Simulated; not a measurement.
How long does CCSD(T) take for C2H6FO?

C2H6FO (SMILES CC([OH2+])F) has 10 atoms, and is taken here with a charge of +1 and with spin multiplicity 1. A run at the CCSD(T)/def2-TZVP level (160 basis functions) finished in 25 s, on 2 threads of an Intel Xeon Platinum 8488C (Sapphire Rapids). Every run below took under a minute.

Neighbour distances include: C–F 1.32 Å, C–O 1.54 Å, C–C 1.48 Å, O–H 0.98 Å. Single points, run with an electronic-structure code. Each one ran with 2 threads of an Intel Xeon Platinum 8488C (Sapphire Rapids).

Method   Basis                       Energy (hartree)  Correlation energy (hartree)  HOMO–LUMO gap (eV)  Wall time  Notes
PBE0     def2-TZVPD (208 functions)  −254.42115        –                             10.21               3.6 s      also forces
CCSD(T)  def2-TZVP (160 functions)   −254.22632        −0.87240                      –                   25 s       4 frozen orbitals

No ratio is drawn from the two times, since the runs differ in settings.

Another geometry was used too. Neighbour distances include: C–F 1.34 Å, C–O 1.50 Å, C–C 1.50 Å, O–H 0.99 Å. Single point, run with an electronic-structure code. Settings: def2-SVP (86 functions); no search from other starts. r²SCAN-D4 took 1.6 s on 2 threads of an Intel Xeon Platinum 8488C (Sapphire Rapids). Result: energy −254.25870 hartree.

The CCSD(T)/def2-TZVP run was launched with:
    dft run input.yaml --threads 2 --pin off --max-ram 4350MiB --events-out events.jsonl --progress --plain --runs-dir runs

Each time is the wall time of a single run on a shared host, where other jobs can slow it. The program was a development build of December 2026, and later builds may differ in speed. Unless noted, its times include a search for a lower state from other starts. The results hold for the settings shown, and need not be converged.
